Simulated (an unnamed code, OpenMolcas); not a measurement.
SnH2OF at 6 levels of theory: results, times and hardware

SnH2OF has 5 atoms, and is taken here as neutral and with spin multiplicity 2. A run at the MP2/def2-TZVP level (124 basis functions) needed 18 s in the unnamed code, on 1 thread of an Intel Xeon Platinum 8488C (Sapphire Rapids).

Neighbour distances: Sn–F 1.93 Å, Sn–O 2.00 Å, Sn–H 1.70 Å. Single points, run with the unnamed code. Settings: def2-TZVP (124 functions); unrestricted; core potential. Each one ran with 1 thread of an Intel Xeon Platinum 8488C (Sapphire Rapids).

Method  Energy (hartree)  Correlation energy (hartree)  Wall time  Notes
PBE     −390.41352        –                             6.6 s
HF      −388.87325        –                             16 s
B3LYP   −390.66957        –                             11 s
MP2     −389.62835        −0.75509                      18 s       6 frozen orbitals

No ratio to PBE is drawn for B3LYP or MP2, because of searches for a lower state.

Another geometry was used too. Neighbour distances: Sn–F 1.94 Å, Sn–O 1.77 Å, Sn–H 1.70 Å. Single points with forces, computed with OpenMolcas 26.06. Settings: unrestricted; core potential. Hardware for each run: 1 thread of an Arm Neoverse V2.

Method  Basis                      Energy (hartree)  Dipole (D)
TPSS    def2-TZVP (124 functions)  −390.50124        2.72
HF      def2-SVPD (94 functions)   −388.61218        2.94
M06-2X  def2-SVPD (94 functions)   −390.20361        2.84

The MP2/def2-TZVP run was launched with:
    dft run molecule.yaml --threads 1 --pin off --max-ram 3480MiB --events-out events.jsonl --progress --plain --runs-dir runs

Times are wall-clock times, each measured once on a host shared with other jobs, which makes it rough. The times of the unnamed code are those of a development build of December 2026. Unless noted, its times include a search for a lower state from other starts. Results belong to these settings; their convergence is not shown here.
